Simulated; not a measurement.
# CH3BO2: results and run times by method

CH3BO2 has 7 atoms, and is taken here as neutral and with spin multiplicity 3, which need not be its ground state. A run at the B2GP-PLYP/def2-TZVP level (142 basis functions) needed 19 s, on 2 threads of an Arm Neoverse V1. Every run below took under five minutes.

Neighbour distances include: C–O 1.43 Å, B–O 1.38 Å, B–C 1.87 Å, C–H 1.09 Å. Single point, computed with an electronic-structure code. Settings: x2c-TZVPPall (166 functions); unrestricted. B97M-V took 2.7 min on 2 threads of an Arm Neoverse V1. Result: energy −215.16700 hartree.

Another geometry was used too. Neighbour distances include: C–O 1.31 Å, B–O 1.27 Å, B–C 1.72 Å, C–H 1.00 Å. The geometry need not be a minimum. Single point, computed with an electronic-structure code. Settings: def2-TZVP (142 functions); unrestricted; density fitting. B2GP-PLYP (4 frozen orbitals) took 19 s on 2 threads of an Arm Neoverse V1. Result: energy −214.75700 hartree.

The B2GP-PLYP/def2-TZVP run was launched with `dft run in.yaml --threads 2 --pin off --events-out ev --progress --plain --max-ram 4352MiB`.

Each time is the wall time of a single run on a host shared with other jobs, which makes it rough. The program was a development build of December 2026, and later builds may differ in speed. Unless noted, its times include a search for a lower state from other starts. Results belong to these settings; their convergence is not shown here.
